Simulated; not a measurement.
# The cost of calculations on BNH5O2Cl

BNH5O2Cl has 10 atoms, and is taken here as neutral and with spin multiplicity 1. A geometry optimisation at the PBE0/def2-SVP level (99 basis functions) needed 35 s, on 2 threads of an Intel Xeon Platinum 8559C (Emerald Rapids). Every run below took under a minute.

Neighbour distances at the start include: B–Cl 1.84 Å, B–O 1.35 Å, B–N 1.40 Å, O–H 0.96 to 0.98 Å. No bond of normal length joins BNH3OCl and H2O, which come within 2.51 Å. Geometry optimisation, computed with an electronic-structure code. Settings: def2-SVP (99 functions). PBE0 took 35 s on 2 threads of an Intel Xeon Platinum 8559C (Emerald Rapids). Result: energy −692.67598 hartree, dipole 3.35 D.

Neighbour distances at the start include: B–Cl 1.80 Å, B–O 1.34 Å, B–N 1.48 Å, O–H 0.94 to 0.97 Å. No bond of normal length joins BNH3OCl and H2O, which come within 2.26 Å. Geometry optimisation, run with an electronic-structure code. Settings: def2-SVP (99 functions). HF took 17 s on 2 threads of an Arm Neoverse V2. Result: energy −691.10472 hartree, dipole 2.37 D.

The PBE0 run was launched with `dft run input.yaml --threads 2 --pin off --max-ram 3072MiB --backend cpu --events-out ev --progress --plain --runs-dir out`.

Each time is the wall time of a single run on a shared host, where other jobs can slow it. The times of the program are those of a development build of December 2026. Unless noted, its times include a search for a lower state from other starts. The results hold for the settings shown, and need not be converged.
